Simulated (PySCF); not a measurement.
Timings for LiNH3O: TPSS, PBE0 and more

LiNH3O has 6 atoms, and is taken here with a charge of +1 and with spin multiplicity 1. A run at the PBE0-D3(BJ)/ma-def2-SVP level (64 basis functions) needed 0.77 s in PySCF, on 1 thread of an Arm Neoverse V1.

Neighbour distances include: N–O 1.40 Å, Li–O 1.85 Å, Li–N 2.02 Å, O–H 0.97 Å. Single points, run with PySCF 2.14.0 (with in-house routines). Settings: density fitting. Each one ran with 1 thread of an Arm Neoverse V1.

Method        Basis                       Energy (hartree)  HOMO–LUMO gap (eV)  Wall time
TPSS-D3(BJ)   def2-TZVP (94 functions)    −139.14385        7.27                3.5 s
HF            def2-TZVP (94 functions)    −138.34693        14.81               0.30 s
PBE0-D3(BJ)   ma-def2-SVP (64 functions)  −138.80827        9.41                0.77 s
ωB97X-D3(BJ)  def2-TZVP (94 functions)    −139.16155        13.16               1.3 s

No ratio to TPSS-D3(BJ)/def2-TZVP is drawn for PBE0-D3(BJ)/ma-def2-SVP or ωB97X-D3(BJ)/def2-TZVP, since the runs differ in settings.

Times are wall-clock times, each measured once on a host shared with other jobs, which makes it rough. Results belong to these settings; their convergence is not shown here.
